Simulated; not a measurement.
# What r²SCAN and CCSD(T) cost for C5H8OSi

C5H8OSi (SMILES OC1=C([SiH3])C=CC1) has 15 atoms, and is taken here as neutral and with spin multiplicity 1. A run at the CCSD(T)/def2-SVP level (142 basis functions) finished in 14 s, on 2 threads of an Intel Xeon 6975P-C (Granite Rapids). Every run below took under a minute.

Neighbour distances include: Si–C 1.87 Å, C–O 1.35 Å, C–C 1.35 to 1.51 Å, Si–H 1.49 Å. Single points, run with an electronic-structure code. Each one ran with 2 threads of an Intel Xeon 6975P-C (Granite Rapids).

| Method | Basis | Energy (hartree) | Correlation energy (hartree) | Wall time | Notes |
| --- | --- | --- | --- | --- | --- |
| MP2 | def2-TZVPP (340 functions) | −559.02639 | −1.16191 | 10 s | 11 frozen orbitals |
| CCSD(T) | def2-SVP (142 functions) | −558.50171 | −1.04236 | 14 s | 11 frozen orbitals |

No ratio is drawn from the two times, since the runs differ in settings.

Another geometry was used too. Neighbour distances include: Si–C 1.87 Å, C–O 1.36 Å, C–C 1.34 to 1.50 Å, Si–H 1.47 Å. Single point, run with an electronic-structure code. Settings: def2-SVP (142 functions); no search from other starts. r²SCAN-D4 took 1.6 s on 2 threads of an Intel Xeon 6975P-C (Granite Rapids). Result: energy −559.54931 hartree, HOMO–LUMO gap 3.68 eV.

The CCSD(T)/def2-SVP run was launched with `dft run input.yaml --threads 2 --pin off --max-ram 5220MiB --events-out events.jsonl --progress --plain --runs-dir runs`.

Each time is the wall time of a single run on a host shared with other jobs, which makes it rough. The program was a development build of December 2026, and later builds may differ in speed. Unless noted, its times include a search for a lower state from other starts. The results hold for the settings shown, and need not be converged.
